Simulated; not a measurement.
# The cost of calculations on CH3BI

CH3BI (SMILES [BH][CH2].[I]) has 6 atoms, and is taken here as neutral and with spin multiplicity 2. A run at the r²SCAN-D4/def2-SVP level (69 basis functions) finished in 7.8 s, on 1 thread of an Arm Neoverse V1. Every run below took under ten seconds.

Neighbour distances: B–C 1.38 Å, C–H 1.08 Å, B–H 1.14 Å. No bond of normal length joins CH3B and I, which come within 3.09 Å. Single points, run with an electronic-structure code. Settings: unrestricted. Each one ran with 1 thread of an Arm Neoverse V1.

| Method | Basis | Energy (hartree) | Wall time | Notes |
| --- | --- | --- | --- | --- |
| r²SCAN-D4 | def2-SVP (69 functions) | −362.37053 | 7.8 s | no search from other starts; core potential |
| HF | STO-3G (40 functions) | −6914.08417 | 5.1 s |  |

No ratio is drawn from the two times, since the runs differ in settings. ⟨S²⟩ of the unrestricted determinant reaches 0.91, against 0.75 for a pure spin state.

The r²SCAN-D4/def2-SVP run was launched with `dft run input.yaml --threads 1 --pin off --max-ram 2610MiB --events-out events.jsonl --progress --plain --runs-dir runs`.

Each time is the wall time of a single run on a host shared with other jobs, which makes it rough. The program was a development build of December 2026, and later builds may differ in speed. Unless noted, its times include a search for a lower state from other starts. Results belong to these settings; their convergence is not shown here.
